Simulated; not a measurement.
# What HF and r²SCAN cost for CHSi3

CHSi3 (SMILES C#[Si][Si]#[Si]) has 5 atoms, and is taken here as neutral and with spin multiplicity 2. A run at the r²SCAN-D4/def2-SVP level (73 basis functions) took 6.3 s, on 1 thread of an Arm Neoverse V1.

Neighbour distances: Si–Si 2.16 to 2.23 Å, Si–C 1.72 Å, C–H 1.09 Å. Single points, computed with an electronic-structure code. Settings: unrestricted. Hardware for each run: 1 thread of an Arm Neoverse V1.

| Method | Basis | Energy (hartree) | Wall time | Notes |
| --- | --- | --- | --- | --- |
| r²SCAN-D4 | def2-SVP (73 functions) | −906.54117 | 6.3 s | no search from other starts |
| HF | STO-3G (33 functions) | −894.47929 | 2.5 s |  |

No ratio is drawn from the two times, since the runs differ in settings. ⟨S²⟩ of the unrestricted determinant reaches 2.84, against 0.75 for a pure spin state.

The r²SCAN-D4/def2-SVP run was launched with `dft run input.yaml --threads 1 --pin off --max-ram 2610MiB --events-out events.jsonl --progress --plain --runs-dir runs`.

Each time is the wall time of a single run on a shared host, where other jobs can slow it. The program was a development build of December 2026, and later builds may differ in speed. Unless noted, its times include a search for a lower state from other starts. Results belong to these settings; their convergence is not shown here.
